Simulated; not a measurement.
# C6H6F at 3 levels of theory: results, times and hardware

C6H6F (SMILES FC=C1C=C[CH+]C1) has 13 atoms, and is taken here with a charge of +1 and with spin multiplicity 1. A run at the CCSD(T)/def2-SVP level (128 basis functions) finished in 34 s, on 2 threads of an Intel Xeon at 2.7 GHz. Every run below took under a minute.

Neighbour distances: C–F 1.30 Å, C–C 1.37 to 1.51 Å, C–H 1.09 to 1.11 Å. Single points, run with an electronic-structure code. Hardware for each run: 2 threads of an Intel Xeon at 2.7 GHz.

| Method | Basis | Energy (hartree) | Correlation energy (hartree) | Wall time | Notes |
| --- | --- | --- | --- | --- | --- |
| MP2 | def2-TZVPP (301 functions) | −331.13441 | −1.16376 | 17 s | 7 frozen orbitals |
| CCSD(T) | def2-SVP (128 functions) | −330.62039 | −1.02935 | 34 s | 7 frozen orbitals |

No cost ratio is given, since the runs differ in settings.

Another geometry was used too. Neighbour distances: C–F 1.30 Å, C–C 1.36 to 1.50 Å, C–H 1.08 to 1.10 Å. Single point, run with an electronic-structure code. Settings: def2-SVP (128 functions); no search from other starts. r²SCAN-D4 took 3.6 s on 2 threads of an Intel Xeon at 2.7 GHz. Result: energy −331.34233 hartree.

The CCSD(T)/def2-SVP run was launched with `dft run input.yaml --threads 2 --pin off --max-ram 4350MiB --events-out events.jsonl --progress --plain --runs-dir runs`.

Times are wall-clock times, each measured once on a host shared with other jobs, which makes it rough. The program was a development build of December 2026, and later builds may differ in speed. Unless noted, its times include a search for a lower state from other starts. Results belong to these settings; their convergence is not shown here.
